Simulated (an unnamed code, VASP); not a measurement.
# How long does r²SCAN take for BH?

The system is a crystal of composition BH. A run at the r²SCAN level (4 atoms, 6×6×4 k mesh) needed 1.1 s in the unnamed code, on 1 thread of an Intel Xeon 6975P-C (Granite Rapids).

Cell: 4 atoms, space group P-3m1, edges of 3.192, 3.192 and 4.501 Å, angles of 90°, 90° and 120°, 9.93 Å³ per atom. Single point with forces and stress, computed with VASP 6.6.1. Settings: plane waves to 500 eV with PAW (B, H); a 9×9×6 k mesh; no spin polarisation; PBE. Result: no gap, pressure −9.2 GPa, largest force 0.945 eV/Å.

The forces show that the atoms are well away from equilibrium.

Another cell: 4 atoms, space group P-3m1, edges of 3.202, 3.202 and 4.515 Å, angles of 90°, 90° and 120°, 10.02 Å³ per atom. Single point with forces and stress, run with the unnamed code. Settings: plane waves to 500 eV with PAW; a 6×6×4 k mesh; no spin polarisation. r²SCAN took 1.1 s on 1 thread of an Intel Xeon 6975P-C (Granite Rapids). Result: no gap, pressure −10.6 GPa, largest force 1.073 eV/Å.

The forces show that the atoms are well away from equilibrium.

The r²SCAN run was launched with `dft run input.yaml --threads 1 --pin off --max-ram 2560MiB --backend cpu --events-out ev --progress --plain --runs-dir out`.

Times are wall-clock times, each measured once on a host shared with other jobs, which makes it rough. The times of the unnamed code are those of a development build of December 2026. Results belong to these settings; their convergence is not shown here.
